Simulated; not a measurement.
# C2H3FN2Te: results and run times by method

C2H3FN2Te has 9 atoms, and is taken here as neutral and with spin multiplicity 3, which need not be its ground state. A run at the HSE06/def2-SVP level (111 basis functions) needed 3.3 s, on 4 threads of an AMD EPYC 7B13 (Zen 3). Every run below took under a minute.

Neighbour distances include: C–Te 2.14 Å, C–F 1.30 Å, C–N 1.28 to 1.49 Å, C–C 1.85 Å. Single points, computed with an electronic-structure code. Settings: unrestricted. Hardware for each run: 4 threads of an AMD EPYC 7B13 (Zen 3).

| Method | Basis | Energy (hartree) | Dipole (D) | Wall time | Notes |
| --- | --- | --- | --- | --- | --- |
| HSE06 | def2-SVP (111 functions) | −554.65513 | 2.61 | 3.3 s | core potential; also forces |
| revPBE0-D3(BJ) | STO-3G (55 functions) | −6832.37701 | 1.94 | 3.3 s | also forces |
| ωB97X-V | def2-mTZVPP (161 functions) | −555.17921 | – | 47 s | core potential |

No ratio to HSE06/def2-SVP is drawn for revPBE0-D3(BJ)/STO-3G or ωB97X-V/def2-mTZVPP, since the runs differ in settings.

The HSE06/def2-SVP run was launched with `dft run in.yaml --threads 4 --pin off --events-out ev --progress --plain --max-ram 10444MiB`.

Times are wall-clock times, each measured once on a host shared with other jobs, which makes it rough. The program was a development build of December 2026, and later builds may differ in speed. Unless noted, its times include a search for a lower state from other starts. The results hold for the settings shown, and need not be converged.
